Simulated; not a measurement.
# The cost of calculations on Si3PH8Br

Si3PH8Br (SMILES [SiH3][SiH2]P[SiH2]Br) has 13 atoms, and is taken here as neutral and with spin multiplicity 1. A run at the CCSD(T)/def2-SVP level (144 basis functions) took 26 s, on 2 threads of an Intel Xeon at 2.7 GHz. Every run below took under a minute.

Neighbour distances include: Si–Br 2.26 Å, Si–P 2.26 to 2.29 Å, Si–Si 2.37 Å, P–H 1.43 Å. Single points, computed with an electronic-structure code. Each run used 2 threads of an Intel Xeon at 2.7 GHz.
- MP2 (def2-TZVPP, 328 functions; 29 frozen orbitals): 17 s; energy −3785.51882 hartree, correlation energy −0.80761 hartree
- CCSD(T) (def2-SVP, 144 functions; 29 frozen orbitals): 26 s; energy −3784.71662 hartree, correlation energy −0.74921 hartree

No cost ratio is given, since the runs differ in settings.

Another geometry was used too. Neighbour distances include: Si–Br 2.22 Å, Si–P 2.21 to 2.26 Å, Si–Si 2.33 Å, P–H 1.38 Å. Single point, run with an electronic-structure code. Settings: def2-SVP (144 functions); no search from other starts. r²SCAN-D4 took 3.3 s on 2 threads of an Intel Xeon at 2.7 GHz. Result: energy −3788.03866 hartree, HOMO–LUMO gap 5.31 eV.

The CCSD(T)/def2-SVP run was launched with `dft run input.yaml --threads 2 --pin off --max-ram 5220MiB --events-out events.jsonl --progress --plain --runs-dir runs`.

Each time is the wall time of a single run on a host shared with other jobs, which makes it rough. The program was a development build of December 2026, and later builds may differ in speed. Unless noted, its times include a search for a lower state from other starts. Results belong to these settings; their convergence is not shown here.
